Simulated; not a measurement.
# C5H6OS at 3 levels of theory: results, times and hardware

C5H6OS (SMILES Cc1cc(O)cs1) has 13 atoms, and is taken here as neutral and with spin multiplicity 1. A run at the CCSD(T)/def2-SVP level (132 basis functions) took 28 s, on 2 threads of an Arm Neoverse V2.

Neighbour distances include: C–S 1.74 Å, C–O 1.36 Å, C–C 1.37 to 1.50 Å, O–H 0.96 Å. Single points, run with an electronic-structure code. Each run used 2 threads of an Arm Neoverse V2.

| Method | Basis | Energy (hartree) | Correlation energy (hartree) | Wall time | Notes |
| --- | --- | --- | --- | --- | --- |
| MP2 | def2-TZVPP (312 functions) | −666.53924 | −1.22066 | 11 s | 11 frozen orbitals |
| CCSD(T) | def2-SVP (132 functions) | −665.94220 | −1.06951 | 28 s | 11 frozen orbitals |

No cost ratio is given, since the runs differ in settings.

Another geometry was used too. Neighbour distances include: C–S 1.72 to 1.73 Å, C–O 1.36 Å, C–C 1.36 to 1.49 Å, O–H 0.96 Å. Single point, computed with an electronic-structure code. Settings: def2-SVP (132 functions); no search from other starts. r²SCAN-D4 took 2.2 s on 2 threads of an Arm Neoverse V2. Result: energy −667.04460 hartree, HOMO–LUMO gap 4.30 eV.

The CCSD(T)/def2-SVP run was launched with `dft run input.yaml --threads 2 --pin off --max-ram 5220MiB --events-out events.jsonl --progress --plain --runs-dir runs`.

Times are wall-clock times, each measured once on a shared host, where other jobs can slow it. The times of the program are those of a development build of December 2026. Unless noted, its times include a search for a lower state from other starts. Results belong to these settings; their convergence is not shown here.
